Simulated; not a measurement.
CH3F2Si: results and run times by method

CH3F2Si (SMILES FC[SiH]F) has 7 atoms, and is taken here as neutral and with spin multiplicity 2. A run at the CCSD(T)/def2-SVP level (75 basis functions) needed 13 s, on 1 thread of an Arm Neoverse V2. Every run below took under a minute.

Neighbour distances include: Si–F 1.65 Å, Si–C 1.92 Å, C–F 1.39 Å, Si–H 1.51 Å. Single points, computed with an electronic-structure code. Settings: unrestricted. Each one ran with 1 thread of an Arm Neoverse V2.

Method   Basis                       Energy (hartree)  Correlation energy (hartree)  Wall time  Notes
MP2      def2-TZVPP (177 functions)  −528.31371        −0.76751                      5.4 s      8 frozen orbitals
CCSD(T)  def2-SVP (75 functions)     −527.76569        −0.62814                      13 s       8 frozen orbitals

No cost ratio is given, since the runs differ in settings.

Another geometry was used too. Neighbour distances include: Si–F 1.63 Å, Si–C 1.92 Å, C–F 1.38 Å, Si–H 1.45 Å. Single point, computed with an electronic-structure code. Settings: def2-SVP (75 functions); unrestricted; no search from other starts. r²SCAN-D4 took 3.6 s on 1 thread of an Arm Neoverse V2. Result: energy −528.65750 hartree.

The CCSD(T)/def2-SVP run was launched with:
    dft run input.yaml --threads 1 --pin off --max-ram 2610MiB --events-out events.jsonl --progress --plain --runs-dir runs

Each time is the wall time of a single run on a shared host, where other jobs can slow it. The times of the program are those of a development build of December 2026. Unless noted, its times include a search for a lower state from other starts. Results belong to these settings; their convergence is not shown here.
